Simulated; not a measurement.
What LDA and CCSD(T) cost for CH4ClFO2SW

CH4ClFO2SW (SMILES C[O][W]([OH])([F])(=[S])[Cl]) has 11 atoms, and is taken here as neutral and with spin multiplicity 1. A run at the CCSD(T)/def2-TZVPP level (320 basis functions) took 28 s, on one NVIDIA H100 GPU and 2 threads of an AMD EPYC 7R13 (Zen 3). Every run below took under a minute.

Neighbour distances include: W–Cl 2.30 Å, W–S 2.11 Å, W–F 1.88 Å, W–O 1.84 to 1.90 Å. Single points, computed with an electronic-structure code. Settings: core potential. Each one ran with one NVIDIA H100 GPU and 2 threads of an AMD EPYC 7R13 (Zen 3).

Method      Basis                       Energy (hartree)  Correlation energy (hartree)  HOMO–LUMO gap (eV)  Dipole (D)  Wall time  Notes
LDA         def2-TZVPP (320 functions)  −1211.68272       –                             3.05                –           11 s
BLYP-D4     def2-TZVPP (320 functions)  −1216.66542       –                             3.07                –           11 s
B97M-V      def2-TZVPP (320 functions)  −1216.39634       –                             3.53                –           16 s
r²SCAN-D4   def2-TZVPP (320 functions)  −1216.55279       –                             3.45                3.44        11 s       also forces
HSE06-D4    def2-TZVPP (320 functions)  −1216.06164       –                             4.34                –           12 s
PBE0-D4     def2-TZVPP (320 functions)  −1216.09023       –                             5.12                –           11 s
r²SCANh-D4  def2-TZVPP (320 functions)  −1216.49838       –                             4.21                –           10 s
B2PLYP      def2-TZVPP (320 functions)  −1216.13783       –                             –                   –           16 s       14 frozen orbitals
MP2         def2-QZVPP (569 functions)  −1215.11684       −1.95910                      –                   –           14 s       14 frozen orbitals
RPA@PBE     def2-TZVPP (320 functions)  −1215.67052       −2.67372                      –                   –           12 s       14 frozen orbitals
CCSD(T)     def2-TZVPP (320 functions)  −1214.98001       −1.86070                      –                   –           28 s       14 frozen orbitals

No ratio to LDA/def2-TZVPP is drawn for the higher levels, because of different settings or a GPU on a shared host.

The CCSD(T)/def2-TZVPP run was launched with:
    dft run in.yaml --threads 2 --pin off --events-out ev --progress --plain --max-ram 32768MiB --backend cuda --devices 0, --max-vram 18GiB

Each time is the wall time of a single run on a host shared with other jobs, which makes it rough. Other jobs may have used the GPU too. The times of the program are those of a development build of December 2026. Unless noted, its times include a search for a lower state from other starts. Results belong to these settings; their convergence is not shown here.
